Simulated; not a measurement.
# What r²SCAN and CCSD(T) cost for B2OF

B2OF has 4 atoms, and is taken here with a charge of +1 and with spin multiplicity 1. A run at the CCSD(T)/def2-TZVPP level (124 basis functions) finished in 5.1 s, on 1 thread of an Arm Neoverse V2.

Neighbour distances: B–F 1.23 Å, B–O 1.25 to 1.43 Å. Single points, computed with an electronic-structure code. Each run used 1 thread of an Arm Neoverse V2.

| Method | Basis | Energy (hartree) | Correlation energy (hartree) | HOMO–LUMO gap (eV) | Wall time | Notes |
| --- | --- | --- | --- | --- | --- | --- |
| PBE0 | def2-TZVPD (154 functions) | −224.28801 | – | 5.52 | 3.9 s | also forces |
| CCSD(T) | def2-TZVPP (124 functions) | −224.13777 | −0.64031 | – | 5.1 s | 4 frozen orbitals |

No ratio is drawn from the two times, since the runs differ in settings.

Another geometry was used too. Neighbour distances: B–F 1.23 Å, B–O 1.23 to 1.28 Å. Single point, computed with an electronic-structure code. Settings: def2-SVP (56 functions); no search from other starts. r²SCAN-D4 took 1.8 s on 1 thread of an Arm Neoverse N1. Result: energy −224.13750 hartree, HOMO–LUMO gap 2.71 eV.

The CCSD(T)/def2-TZVPP run was launched with `dft run input.yaml --threads 1 --pin off --max-ram 2610MiB --events-out events.jsonl --progress --plain --runs-dir runs`.

Each time is the wall time of a single run on a shared host, where other jobs can slow it. The program was a development build of December 2026, and later builds may differ in speed. Unless noted, its times include a search for a lower state from other starts. The results hold for the settings shown, and need not be converged.
